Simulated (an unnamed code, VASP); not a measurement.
# The cost of calculations on Cs8Li2Ca6F24

The system is a supercell of composition Cs8Li2Ca6F24. A run at the r²SCAN level (40 atoms, 1×1×1 shifted k mesh) finished in 7.5 s in the unnamed code, on one NVIDIA GB200 GPU and 8 threads of an Arm Neoverse V2.

Cell: 40 atoms, edges of 8.989 Å, angles of 90°, 18.16 Å³ per atom. Single point with forces, populations and analysis of states, computed with the unnamed code. Settings: plane waves to 500 eV with PAW; a 1×1×1 shifted k mesh; spin-polarised; symmetry off. r²SCAN took 7.5 s on one NVIDIA GB200 GPU and 8 threads of an Arm Neoverse V2. Result: no gap, largest force 0.098 eV/Å, net moment 2.00 μB.

Starting cell: 40 atoms, edges of 8.989 Å, angles of 90°, 18.16 Å³ per atom. Its atoms' positions may differ from those above. Relaxation of the atoms, computed with VASP 6.6.1. Further output: populations. Settings: plane waves to 650 eV with PAW (Ca_sv, Cs_sv, F, Li_sv); a 1×1×1 shifted k mesh; spin-polarised; symmetry off; PBEsol. Result: net moment 1.87 μB.

The r²SCAN run was launched with `dft run in.yaml --threads 8 --pin off --max-ram 118750MiB --runs-dir r --events-out ev --progress --plain --backend cuda --devices 0, --max-vram 170GiB`.

Times are wall-clock times, each measured once on a host shared with other jobs, which makes it rough. Other jobs may have used the GPU too. The unnamed code was a development build of December 2026, and later builds may differ in speed. With spin, its times can include a search for a lower state. The 1×1×1 mesh is coarse, and a denser one would cost more. The results hold for the settings shown, and need not be converged.
